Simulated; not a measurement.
# AlPH6O3 at 2 levels of theory: results, times and hardware

AlPH6O3 has 11 atoms, and is taken here as neutral and with spin multiplicity 1. A run at the r²SCAN-D4/def2-SVP level (108 basis functions) finished in 1.1 s, on 2 threads of an Intel Xeon 6975P-C (Granite Rapids). Every run below took under ten seconds.

Neighbour distances include: Al–P 2.82 Å, P–O 1.49 to 1.56 Å, Al–O 1.68 to 1.92 Å, P–H 1.37 to 1.38 Å. Single points, run with an electronic-structure code. Each run used 2 threads of an Intel Xeon 6975P-C (Granite Rapids).

| Method | Basis | Energy (hartree) | HOMO–LUMO gap (eV) | Wall time | Notes |
| --- | --- | --- | --- | --- | --- |
| r²SCAN-D4 | def2-SVP (108 functions) | −812.62603 | 5.99 | 1.1 s | no search from other starts |
| HF | STO-3G (39 functions) | −800.85475 | – | 0.14 s |  |

No ratio is drawn from the two times, since the runs differ in settings.

The r²SCAN-D4/def2-SVP run was launched with `dft run input.yaml --threads 2 --pin off --max-ram 5220MiB --events-out events.jsonl --progress --plain --runs-dir runs`.

Times are wall-clock times, each measured once on a host shared with other jobs, which makes it rough. The times of the program are those of a development build of December 2026. Unless noted, its times include a search for a lower state from other starts. Results belong to these settings; their convergence is not shown here.
